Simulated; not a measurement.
# What LDA and B3LYP cost for CH4NOSi

CH4NOSi (SMILES OC=N[SiH2+]) has 8 atoms, and is taken here with a charge of +1 and with spin multiplicity 1. A geometry optimisation at the B3LYP-D4/6-31G level (48 basis functions) needed 38 s, on 1 thread of an Arm Neoverse V1.

Neighbour distances at the start include: Si–N 1.66 Å, C–O 1.28 Å, C–N 1.29 Å, Si–H 1.45 to 1.46 Å. Geometry optimisations, run with an electronic-structure code.

| Method | Basis | Energy (hartree) | Wall time | Hardware | Notes |
| --- | --- | --- | --- | --- | --- |
| LDA | def2-SVP (80 functions) | −456.96601 | 36 s | 1 thread, Intel Xeon Platinum 8259CL (Cascade Lake) | no search from other starts |
| B3LYP-D4 | 6-31G (48 functions) | −459.60277 | 38 s | 1 thread, Arm Neoverse V1 |  |

No cost ratio is given, since the runs differ in hardware and settings.

The B3LYP-D4/6-31G run was launched with `dft run input.yaml --threads 1 --pin off --max-ram 2048MiB --backend cpu --events-out ev --progress --plain --runs-dir out`.

Times are wall-clock times, each measured once on a shared host, where other jobs can slow it. The times of the program are those of a development build of December 2026. Unless noted, its times include a search for a lower state from other starts. The results hold for the settings shown, and need not be converged.
